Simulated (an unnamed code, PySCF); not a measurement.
# How long does MP2 take for IF?

IF has 2 atoms, and is taken here with a charge of −1 and with spin multiplicity 2. A run at the MP2/def2-TZVPPD level (99 basis functions) needed 4.2 s in PySCF, on 1 thread of an Arm Neoverse V2.

Neighbour distances: I–F 1.90 Å. Single point, run with the unnamed code. Settings: def2-SVPD (58 functions); unrestricted; core potential; LDA. Result: energy −396.43266 hartree.

Another geometry was used too. Neighbour distances: I–F 1.91 Å. Single point, computed with PySCF 2.14.0. Settings: def2-TZVPPD (99 functions); unrestricted; core potential. MP2 (5 frozen orbitals) took 4.2 s on 1 thread of an Arm Neoverse V2. Result: energy −396.89652 hartree, correlation energy −0.76683 hartree.

The MP2/def2-TZVPPD run was launched with `OMP_NUM_THREADS=1 python run.py`.

Times are wall-clock times, each measured once on a host shared with other jobs, which makes it rough. The unnamed code was a development build of December 2026. The results hold for the settings shown, and need not be converged.
